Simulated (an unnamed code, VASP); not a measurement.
C5H10S5O5: PBEsol and r²SCAN

The system is a disordered cell of composition C5H10S5O5. A relaxation of the atoms at the r²SCAN-D3(BJ) level (25 atoms, 1×1×1 k mesh) finished in 9.6 min in the unnamed code, on 1 thread of an Arm Neoverse V2.

Starting cell: 25 atoms, edges of 7.982 Å, angles of 90°, 20.34 Å³ per atom. Relaxation of the atoms, run with the unnamed code. Settings: plane waves to 500 eV with PAW; a 1×1×1 k mesh; no spin polarisation. r²SCAN-D3(BJ) took 9.6 min on 1 thread of an Arm Neoverse V2. Result: gap 5.42 eV.

Cell: 25 atoms, edges of 7.982 Å, angles of 90°, 20.34 Å³ per atom. Its atoms' positions may differ from those above. Single point with forces and stress, computed with VASP 6.6.1. Settings: plane waves to 1000 eV with PAW (C_h, H_h, O_h, S); a 1×1×1 k mesh; no spin polarisation; PBEsol. Result: pressure −0.2 GPa, largest force 0.406 eV/Å.

The r²SCAN-D3(BJ) run was launched with:
    dft run input.yaml --threads 1 --pin off --max-ram 3072MiB --backend cpu --events-out ev --progress --plain --runs-dir out

Times are wall-clock times, each measured once on a host shared with other jobs, which makes it rough. The unnamed code was a development build of December 2026, and later builds may differ in speed. Gaps lie between the cell's highest filled and lowest empty level on the k mesh. The 1×1×1 mesh is coarse, and a denser one would cost more. Results belong to these settings; their convergence is not shown here.
